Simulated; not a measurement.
# Timings for C2H6S2Zn2: PBE, CCSD(T) and more

C2H6S2Zn2 has 12 atoms, and is taken here as neutral and with spin multiplicity 1. A run at the CCSD(T)/def2-TZVPP level (358 basis functions) finished in 11 s, on one NVIDIA H100 GPU and 4 threads of an AMD EPYC 7R13 (Zen 3).

Neighbour distances include: Zn–S 2.15 to 2.17 Å, Zn–C 1.95 Å, C–C 1.53 Å, S–H 1.34 Å. The geometry need not be a minimum. Single points, run with an electronic-structure code. Hardware for each run: one NVIDIA H100 GPU and 4 threads of an AMD EPYC 7R13 (Zen 3).

| Method | Basis | Energy (hartree) | Correlation energy (hartree) | HOMO–LUMO gap (eV) | Wall time | Notes |
| --- | --- | --- | --- | --- | --- | --- |
| LDA | def2-TZVPP (358 functions) | −4425.88954 | – | – | 4.3 s |  |
| PBE-D4 | def2-TZVPP (358 functions) | −4434.18779 | – | – | 5.5 s |  |
| B97M-V | def2-TZVPP (358 functions) | −4434.25329 | – | – | 4.9 s |  |
| r²SCAN-D4 | def2-TZVPP (358 functions) | −4435.04023 | – | – | 4.7 s |  |
| B3LYP-D4 | def2-TZVPP (358 functions) | −4435.32258 | – | – | 3.8 s |  |
| PBE0-D4 | def2-TZVPP (358 functions) | −4434.30219 | – | 6.28 | 3.5 s |  |
| ωB97M-V | def2-TZVPP (358 functions) | −4434.88053 | – | – | 4.8 s |  |
| B2PLYP | def2-TZVPP (358 functions) | −4434.27436 | – | – | 3.5 s | 30 frozen orbitals |
| MP2 | def2-QZVPP (634 functions) | −4432.01136 | −1.84540 | – | 6.5 s | 30 frozen orbitals |
| RPA@PBE | def2-TZVPP (358 functions) | −4432.38462 | −2.45003 | – | 7.5 s | 30 frozen orbitals |
| CCSD(T) | def2-TZVPP (358 functions) | −4431.79309 | −1.73686 | – | 11 s | 30 frozen orbitals |

No ratio to PBE-D4/def2-TZVPP is drawn for the higher levels, because of different settings or a GPU on a shared host.

The CCSD(T)/def2-TZVPP run was launched with `dft run in.yaml --threads 4 --pin off --events-out ev --progress --plain --max-ram 66560MiB --backend cuda --devices 0, --max-vram 37GiB`.

Each time is the wall time of a single run on a shared host, where other jobs can slow it. Other jobs may have used the GPU too. The times of the program are those of a development build of December 2026. Unless noted, its times include a search for a lower state from other starts. Results belong to these settings; their convergence is not shown here.
